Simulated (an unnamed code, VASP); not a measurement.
# Timings for InGaAs2: PBEsol, HSE06 and more

The system is a crystal of composition InGaAs2. A run at the HSE06 level (16 atoms, 3×3×3 k mesh) took 77 s in the unnamed code, on 16 threads of an Arm Neoverse V2.

Cell: 16 atoms, space group Ima2, edges of 8.281 Å, angles of 60°, 25.10 Å³ per atom. Single points with analysis of states, run with the unnamed code. Settings: a 3×3×3 k mesh; no spin polarisation. Hardware for each run: 16 threads of an Arm Neoverse V2.

| Method | Basis | Gap (eV) | Wall time | Notes |
| --- | --- | --- | --- | --- |
| r²SCAN | PAW, 500 eV | 0.31 | 8.6 s |  |
| HSE06 | PAW, 420 eV | 0.65 | 77 s | also fields on a grid |

No cost ratio is given, since the runs differ in settings.

The cell is the same as above. Single points with forces and stress, computed with VASP 6.6.1. Settings: a 3×3×3 k mesh; no spin polarisation. Each one ran with 1 MPI rank on an Intel Xeon.

| Method | Basis | Gap (eV) | Pressure (GPa) | Largest force (eV/Å) | Notes |
| --- | --- | --- | --- | --- | --- |
| PBEsol | PAW (As, Ga_d, In_d), 500 eV | 0.02 | 0.9 | 0.003 |  |
| r²SCAN | PAW (As, Ga_d, In_d), 550 eV | 0.29 | 1.2 | 0.063 | also fields on a grid |

The HSE06 run was launched with `dft run input.yaml --threads 16 --pin off --max-ram 49152MiB --backend cpu --events-out ev --progress --plain --runs-dir out`.

Each time is the wall time of a single run on a shared host, where other jobs can slow it. The unnamed code was a development build of December 2026, and later builds may differ in speed. Gaps are read on the k mesh, which can miss the band edges. Results belong to these settings; their convergence is not shown here.
